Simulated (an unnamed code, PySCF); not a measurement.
# What CCSD(T) cost for C3H12BN

C3H12BN (SMILES C[B-](C)(C)[NH3+]) has 17 atoms, and is taken here as neutral and with spin multiplicity 1. A run at the CCSD(T)/def2-TZVPP level (323 basis functions) finished in 3.6 min in the unnamed code, on 4 threads of an Intel Xeon 6975P-C (Granite Rapids).

Neighbour distances: B–N 1.67 Å, B–C 1.62 Å, N–H 1.02 Å, C–H 1.09 to 1.10 Å. Single points, run with the unnamed code. Each one ran with 4 threads of an Intel Xeon 6975P-C (Granite Rapids).

| Method | Basis | Energy (hartree) | Correlation energy (hartree) | HOMO–LUMO gap (eV) | Dipole (D) | Wall time | Notes |
| --- | --- | --- | --- | --- | --- | --- | --- |
| BLYP-D4 | def2-TZVPP (323 functions) | −201.16280 | – | 5.19 | – | 1.6 s |  |
| revPBE-D4 | def2-TZVPP (323 functions) | −201.23324 | – | 5.34 | – | 1.8 s |  |
| B97M-V | def2-TZVPP (323 functions) | −201.26962 | – | 5.84 | – | 5.0 s |  |
| r²SCAN-D4 | def2-TZVPP (323 functions) | −201.13768 | – | 6.29 | 4.56 | 2.9 s | also forces |
| HSE06-D4 | def2-TZVPP (323 functions) | −201.00451 | – | 6.69 | – | 2.4 s |  |
| PBE0-D4 | def2-TZVPP (323 functions) | −201.01851 | – | 7.46 | – | 2.2 s |  |
| r²SCAN0-D4 | def2-TZVPP (323 functions) | −201.12390 | – | 8.11 | – | 3.3 s |  |
| B2PLYP | def2-TZVPP (323 functions) | −201.06666 | – | – | – | 4.4 s | 5 frozen orbitals |
| MP2 | cc-pVTZ (318 functions) | −200.80142 | −0.97760 | – | – | 3.2 s | no frozen orbitals |
| RPA@PBE | def2-TZVPP (323 functions) | −201.30534 | −1.52110 | – | – | 4.9 s | 5 frozen orbitals |
| CCSD(T) | def2-TZVPP (323 functions) | −200.82077 | −0.99153 | – | – | 3.6 min | 5 frozen orbitals |

With matching settings and hardware, B2PLYP/def2-TZVPP took about 2.7 times as long as BLYP-D4/def2-TZVPP, RPA@PBE/def2-TZVPP about 3.0 times and CCSD(T)/def2-TZVPP about 130 times. No ratio to BLYP-D4/def2-TZVPP is drawn for r²SCAN-D4/def2-TZVPP or MP2/cc-pVTZ, since the runs differ in settings.

Neighbour distances: B–N 1.67 Å, B–C 1.62 Å, N–H 1.02 Å, C–H 1.09 to 1.10 Å. Single points, computed with PySCF 2.14.0. Settings: density fitting. Each run used 2 threads of an Intel Xeon Platinum 8488C (Sapphire Rapids).

| Method | Basis | Energy (hartree) | Correlation energy (hartree) | HOMO–LUMO gap (eV) | Dipole (D) | Notes |
| --- | --- | --- | --- | --- | --- | --- |
| PBE-D4 | def2-TZVPP (323 functions) | −200.97860 | – | 5.31 | 4.49 |  |
| r²SCAN-D4 | def2-TZVPP (323 functions) | −201.13775 | – | 6.29 | 4.56 |  |
| ωB97M-V | def2-TZVPP (323 functions) | −201.13868 | – | 11.14 | 4.60 |  |
| B2PLYP | def2-TZVPP (323 functions) | −201.06663 | – | – | – | 5 frozen orbitals |
| MP2 | def2-TZVPP (323 functions) | −200.72580 | −0.89661 | – | – | 5 frozen orbitals |
| CCSD(T) | def2-SVP (130 functions) | −200.43432 | −0.82462 | – | – | 5 frozen orbitals |

The CCSD(T)/def2-TZVPP run was launched with `dft run in.yaml --threads 4 --pin off --events-out ev --progress --plain --max-ram 11315MiB`.

Each time is the wall time of a single run on a shared host, where other jobs can slow it. The times of the unnamed code are those of a development build of December 2026. Unless noted, its times include a search for a lower state from other starts. Results belong to these settings; their convergence is not shown here.
